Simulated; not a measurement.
# The cost of calculations on C2H3FGa

C2H3FGa (SMILES FC[CH+][Ga]) has 7 atoms, and is taken here with a charge of +1 and with spin multiplicity 3, which need not be its ground state. A run at the r²SCAN-D4/def2-SVP level (89 basis functions) took 1.4 s, on 2 threads of an Intel Xeon 6975P-C (Granite Rapids). Every run below took under ten seconds.

Neighbour distances: Ga–C 2.22 Å, C–F 1.41 Å, C–C 1.45 Å, C–H 1.08 to 1.11 Å. Single points, computed with an electronic-structure code. Settings: unrestricted. Each one ran with 2 threads of an Intel Xeon 6975P-C (Granite Rapids).
- r²SCAN-D4 (def2-SVP, 89 functions; no search from other starts): 1.4 s; energy −2101.86143 hartree
- HF (STO-3G, 36 functions): 1.1 s; energy −2075.29725 hartree

No cost ratio is given, since the runs differ in settings.

The r²SCAN-D4/def2-SVP run was launched with `dft run input.yaml --threads 2 --pin off --max-ram 4350MiB --events-out events.jsonl --progress --plain --runs-dir runs`.

Times are wall-clock times, each measured once on a host shared with other jobs, which makes it rough. The program was a development build of December 2026, and later builds may differ in speed. Unless noted, its times include a search for a lower state from other starts. Results belong to these settings; their convergence is not shown here.
